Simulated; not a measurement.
# SiH2SeO: results and run times by method

SiH2SeO (SMILES O[Si]#[SeH]) has 5 atoms, and is taken here as neutral and with spin multiplicity 1. A run at the CCSD(T)/def2-TZVPP level (149 basis functions) took 38 s, on 1 thread of an Arm Neoverse V2.

Neighbour distances: Si–Se 2.33 Å, Si–O 1.63 Å, Se–H 1.43 Å, O–H 0.95 Å. Single points, computed with an electronic-structure code. Each one ran with 1 thread of an Arm Neoverse V2.

| Method | Basis | Energy (hartree) | Wall time | Notes |
| --- | --- | --- | --- | --- |
| r²SCAN-D4 | def2-SVP (74 functions) | −2766.99298 | 1.6 s | no search from other starts |
| HF | STO-3G (34 functions) | −2734.17037 | 0.16 s |  |

No ratio is drawn from the two times, since the runs differ in settings.

Another geometry was used too. Neighbour distances: Si–Se 2.30 Å, Si–O 1.68 Å, Se–H 1.47 Å, O–H 0.96 Å. Single point, run with an electronic-structure code. Settings: def2-TZVPP (149 functions). CCSD(T) (15 frozen orbitals) took 38 s on 1 thread of an Arm Neoverse V2. Result: energy −2765.55245 hartree, correlation energy −0.66125 hartree.

The CCSD(T)/def2-TZVPP run was launched with `dft run input.yaml --threads 1 --pin off --max-ram 2610MiB --events-out events.jsonl --progress --plain --runs-dir runs`.

Times are wall-clock times, each measured once on a shared host, where other jobs can slow it. The program was a development build of December 2026, and later builds may differ in speed. Unless noted, its times include a search for a lower state from other starts. The results hold for the settings shown, and need not be converged.
